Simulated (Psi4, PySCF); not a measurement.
# P2H2F2 at 4 levels of theory: results, times and hardware

P2H2F2 (SMILES FP(F)P) has 6 atoms, and is taken here as neutral and with spin multiplicity 1. An NMR calculation at the PBE0/pcSseg-2 level (186 basis functions) finished in PySCF, on 1 thread of an Arm Neoverse V1.

Neighbour distances: P–P 2.19 Å, P–F 1.62 Å, P–H 1.40 Å. Single points, computed with Psi4 1.11. Settings: 6-311+G** (116 functions).

| Method | Energy (hartree) | HOMO–LUMO gap (eV) | Dipole (D) | Wall time | Hardware |
| --- | --- | --- | --- | --- | --- |
| PBE | −883.20816 | 4.28 | 2.53 | 13 s | 1 thread, Intel Xeon 6975P-C (Granite Rapids) |
| TPSS | −883.76963 | 4.51 | 2.52 | 27 s | 1 thread, Intel Xeon 6975P-C (Granite Rapids) |
| ωB97X-V | −883.52720 | 10.71 | 2.78 | 2.3 min | 1 thread, Intel Xeon Platinum 8259CL (Cascade Lake) |

No ratio to PBE is drawn for TPSS or ωB97X-V, since the runs differ in hardware or settings.

Another geometry was used too. Neighbour distances: P–P 2.24 Å, P–F 1.61 Å, P–H 1.43 Å. NMR calculations, computed with PySCF 2.14.0 (with in-house routines). Settings: pcSseg-2 (186 functions); density fitting. Each one ran with 1 thread of an Arm Neoverse V1.

| Method | Mean H shielding (ppm) | HOMO–LUMO gap (eV) |
| --- | --- | --- |
| PBE | 28.42 | 4.46 |
| PBE0 | 28.51 | 6.53 |

The ωB97X-V/6-311+G** run was launched with `psi4 input.inp input.out -n 1`.

Times are wall-clock times, each measured once on a shared host, where other jobs can slow it. The results hold for the settings shown, and need not be converged.
